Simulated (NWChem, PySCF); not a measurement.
# C2H2NSe: results and run times by method

C2H2NSe (SMILES N#CC[Se-]) has 6 atoms, and is taken here with a charge of −1 and with spin multiplicity 1. A run at the CCSD(T)/cc-pVDZ-PP level (75 basis functions) finished in PySCF.

Neighbour distances: C–Se 1.98 Å, C–N 1.15 Å, C–C 1.42 Å, C–H 1.09 Å. Single points with forces, run with NWChem 7.3.0. Each run used 1 thread of an AMD EPYC 9R45 (Zen 5).

| Method | Basis | Energy (hartree) | HOMO–LUMO gap (eV) | Wall time | Notes |
| --- | --- | --- | --- | --- | --- |
| HF | 3-21G (53 functions) | −2519.11774 | – | 2.7 s |  |
| B3LYP | 6-31G* (84 functions) | −2533.49258 | 4.86 | 19 s | Cartesian functions |

No cost ratio is given, since the runs differ in settings. The highest filled level lies above zero in at least one run, where the extra charge is then held only by the finite basis.

Another geometry was used too. Neighbour distances: C–Se 2.04 Å, C–N 1.17 Å, C–C 1.49 Å, C–H 1.09 Å. Single point, run with PySCF 2.14.0. Settings: cc-pVDZ-PP (75 functions); core potential; CCSD(T) (7 frozen orbitals). Result: energy −503.83262 hartree, correlation energy −0.59487 hartree.

The CCSD(T)/cc-pVDZ-PP run was launched with `OMP_NUM_THREADS=1 python run.py`.

Each time is the wall time of a single run on a host shared with other jobs, which makes it rough. Results belong to these settings; their convergence is not shown here.
